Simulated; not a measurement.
# GaSiHOClF: results and run times by method

GaSiHOClF (SMILES F[SiH](Cl)[O][Ga]) has 6 atoms, and is taken here as neutral and with spin multiplicity 3, which need not be its ground state. A run at the PBE0/def2-TZVPD level (232 basis functions) took 3.8 min, on 1 thread of an Arm Neoverse V1. Every run below took under five minutes.

Neighbour distances include: Ga–O 1.83 Å, Si–Cl 2.06 Å, Si–F 1.62 Å, Si–O 1.62 Å. Single point, run with an electronic-structure code. Settings: def2-TZVPD (232 functions); unrestricted. PBE0 took 3.8 min on 1 thread of an Arm Neoverse V1. Result: energy −2849.69975 hartree.

Another geometry was used too. Neighbour distances include: Ga–O 1.83 Å, Si–Cl 2.00 Å, Si–F 1.61 Å, Si–O 1.60 Å. Single point, run with an electronic-structure code. Settings: def2-SVP (101 functions); unrestricted; no search from other starts. r²SCAN-D4 took 35 s on 1 thread of an Arm Neoverse V1. Result: energy −2849.52264 hartree.

The PBE0/def2-TZVPD run was launched with `dft run input.yaml --threads 1 --pin off --max-ram 2610MiB --events-out events.jsonl --progress --plain --runs-dir runs`.

Times are wall-clock times, each measured once on a host shared with other jobs, which makes it rough. The program was a development build of December 2026, and later builds may differ in speed. Unless noted, its times include a search for a lower state from other starts. Results belong to these settings; their convergence is not shown here.
